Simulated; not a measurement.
# Se2S3: results and run times by method

Se2S3 has 5 atoms, and is taken here with a charge of −1 and with spin multiplicity 2. A run at the RPA@PBE/def2-TZVPD level (252 basis functions) finished in 13 s, on 4 threads of an Arm Neoverse V2, building on an earlier run. Every run below took under five minutes.

Neighbour distances: Se–S 2.14 to 2.30 Å. Single points, run with an electronic-structure code. Settings: def2-TZVPD (252 functions); unrestricted; no search from other starts; started from an earlier run. Each one ran with 4 threads of an Arm Neoverse V2.

| Method | Energy (hartree) | Correlation energy (hartree) | Wall time | Notes |
| --- | --- | --- | --- | --- |
| PBE-D4 | −5996.65412 | – | 7.5 s | also forces |
| revPBE-D4 | −5997.27433 | – | 7.5 s |  |
| B97M-V | −5996.66201 | – | 27 s |  |
| r²SCAN-D4 | −5997.75394 | – | 18 s |  |
| PBE0-D4 | −5996.86896 | – | 20 s |  |
| ωB97X-V | −5997.18382 | – | 95 s |  |
| MP2 | −5993.43054 | −1.05051 | 18 s | 33 frozen orbitals |
| RPA@PBE | −5993.96239 | −1.69049 | 13 s | 33 frozen orbitals |

No ratio to PBE-D4 is drawn for the higher levels, since the runs differ in settings.

The RPA@PBE run was launched with `dft run in.yaml --threads 4 --pin off --events-out ev --progress --plain --max-ram 4787MiB`.

Times are wall-clock times, each measured once on a host shared with other jobs, which makes it rough. The times of the program are those of a development build of December 2026. The results hold for the settings shown, and need not be converged.
